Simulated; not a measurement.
# Timings for C2H5AlSi: PBE, CCSD(T) and more

C2H5AlSi has 9 atoms, and is taken here as neutral and with spin multiplicity 1. A run at the CCSD(T)/def2-TZVPP level (216 basis functions) took 61 s, on 2 threads of an Arm Neoverse V2. Every run below took under five minutes.

Neighbour distances include: Al–Si 2.26 Å, Si–C 1.75 to 1.88 Å, Al–C 1.88 Å, Al–H 1.58 Å. Single points, computed with an electronic-structure code. Settings: def2-TZVPP (216 functions). Each run used 2 threads of an Arm Neoverse V2.

| Method | Energy (hartree) | Correlation energy (hartree) | HOMO–LUMO gap (eV) | Wall time | Notes |
| --- | --- | --- | --- | --- | --- |
| PBE-D4 | −610.73262 | – | – | 2.7 s |  |
| r²SCAN-D4 | −611.01942 | – | – | 6.0 s |  |
| B3LYP-D4 | −611.17660 | – | – | 3.4 s |  |
| PBE0-D4 | −610.79043 | – | 5.53 | 3.6 s |  |
| ωB97M-V | −611.03699 | – | – | 11 s |  |
| CCSD(T) | −610.05629 | −0.59239 | – | 61 s | 12 frozen orbitals |

On like hardware and at like settings, r²SCAN-D4 took about 2.3 times as long as PBE-D4, ωB97M-V about 4.1 times and CCSD(T) about 23 times.

The CCSD(T) run was launched with `dft run in.yaml --threads 2 --pin off --events-out ev --progress --plain --max-ram 4352MiB`.

Times are wall-clock times, each measured once on a host shared with other jobs, which makes it rough. The times of the program are those of a development build of December 2026. Unless noted, its times include a search for a lower state from other starts. The results hold for the settings shown, and need not be converged.
